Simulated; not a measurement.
# The cost of calculations on MoClF5

MoClF5 (SMILES [F][Mo]([F])([F])([F])([F])[Cl]) has 7 atoms, and is taken here as neutral and with spin multiplicity 3, which need not be its ground state. A run at the CCSD(T)/def2-SVP level (119 basis functions) needed 3.9 min, on 2 threads of an Arm Neoverse V2. Every run below took under five minutes.

Neighbour distances: Mo–Cl 2.82 Å, Mo–F 1.81 to 1.86 Å. Single points, run with an electronic-structure code. Settings: unrestricted; core potential. Hardware for each run: 2 threads of an Arm Neoverse V2.
- MP2 (def2-TZVPP, 253 functions; 10 frozen orbitals): 2.5 min; energy −1026.52590 hartree, correlation energy −1.94445 hartree
- CCSD(T) (def2-SVP, 119 functions; 10 frozen orbitals): 3.9 min; energy −1025.20325 hartree, correlation energy −1.45552 hartree

No ratio is drawn from the two times, since the runs differ in settings.

Another geometry was used too. Neighbour distances: Mo–Cl 2.28 Å, Mo–F 1.75 to 1.98 Å. The geometry need not be a minimum. Single point, computed with an electronic-structure code. Settings: ANO-RCC-VTZP (252 functions); unrestricted. RPA@HF (no frozen orbitals) took 3.4 min on 4 threads of an Intel Xeon Platinum 8488C (Sapphire Rapids). Result: energy −5007.34546 hartree, correlation energy −2.39155 hartree.

Another geometry was used too. Neighbour distances: Mo–Cl 2.26 Å, Mo–F 1.82 to 1.83 Å. Single point, computed with an electronic-structure code. Settings: def2-SVPD (176 functions); unrestricted; core potential. PBE0 took 60 s on 2 threads of an Arm Neoverse V2. Result: energy −1026.56430 hartree.

The CCSD(T)/def2-SVP run was launched with `dft run input.yaml --threads 2 --pin off --max-ram 5220MiB --events-out events.jsonl --progress --plain --runs-dir runs`.

Times are wall-clock times, each measured once on a host shared with other jobs, which makes it rough. The program was a development build of December 2026, and later builds may differ in speed. Unless noted, its times include a search for a lower state from other starts. Results belong to these settings; their convergence is not shown here.
